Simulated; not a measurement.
# GeH5O: results and run times by method

GeH5O has 7 atoms, and is taken here with a charge of +1 and with spin multiplicity 1. A run at the CCSD(T)/def2-TZVPP level (149 basis functions) took 20 s, on 2 threads of an Arm Neoverse V2. Every run below took under a minute.

Neighbour distances: Ge–H 1.53 to 1.56 Å, O–H 0.96 Å. No bond of normal length joins H2O and GeH3, which come within 1.77 Å. Single points, run with an electronic-structure code. Settings: def2-TZVPP (149 functions). Hardware for each run: 2 threads of an Arm Neoverse V2.
- PBE-D4: 0.90 s; energy −2154.53327 hartree
- r²SCAN-D4: 2.0 s; energy −2154.88097 hartree
- B3LYP-D4: 1.4 s; energy −2154.99391 hartree
- PBE0-D4: 1.4 s; energy −2154.58969 hartree, HOMO–LUMO gap 4.61 eV
- ωB97M-V: 4.2 s; energy −2154.77883 hartree
- CCSD(T) (10 frozen orbitals): 20 s; energy −2153.40761 hartree, correlation energy −0.53702 hartree

At the same numerical settings on the same kind of machine, ωB97M-V took about 2.0 times as long as r²SCAN-D4, and CCSD(T) about 9.5 times.

The CCSD(T) run was launched with `dft run in.yaml --threads 2 --pin off --events-out ev --progress --plain --max-ram 4352MiB`.

Each time is the wall time of a single run on a host shared with other jobs, which makes it rough. The program was a development build of December 2026, and later builds may differ in speed. Unless noted, its times include a search for a lower state from other starts. The results hold for the settings shown, and need not be converged.
